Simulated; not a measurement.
# How long does r²SCAN take for CH6BBrSi?

CH6BBrSi has 10 atoms, and is taken here as neutral and with spin multiplicity 1. A run at the r²SCAN-D4/def2-SVP level (108 basis functions) finished in 6.0 s, on 2 threads of an Intel Xeon at 2.5 GHz (Skylake/Cascade Lake). Every run below took under ten seconds.

Neighbour distances include: Si–Br 2.27 Å, B–Si 1.92 Å, B–C 1.38 Å, Si–H 1.47 Å. No bond of normal length joins CH4BBrSi, H and H, which come within 0.78 Å. Single points, computed with an electronic-structure code. Hardware for each run: 2 threads of an Intel Xeon at 2.5 GHz (Skylake/Cascade Lake).

| Method | Basis | Energy (hartree) | Wall time | Notes |
| --- | --- | --- | --- | --- |
| r²SCAN-D4 | def2-SVP (108 functions) | −2929.61624 | 6.0 s | no search from other starts |
| HF | STO-3G (43 functions) | −2895.44072 | 1.9 s |  |

No ratio is drawn from the two times, since the runs differ in settings.

The r²SCAN-D4/def2-SVP run was launched with `dft run input.yaml --threads 2 --pin off --max-ram 4350MiB --events-out events.jsonl --progress --plain --runs-dir runs`.

Times are wall-clock times, each measured once on a host shared with other jobs, which makes it rough. The program was a development build of December 2026, and later builds may differ in speed. Unless noted, its times include a search for a lower state from other starts. The results hold for the settings shown, and need not be converged.
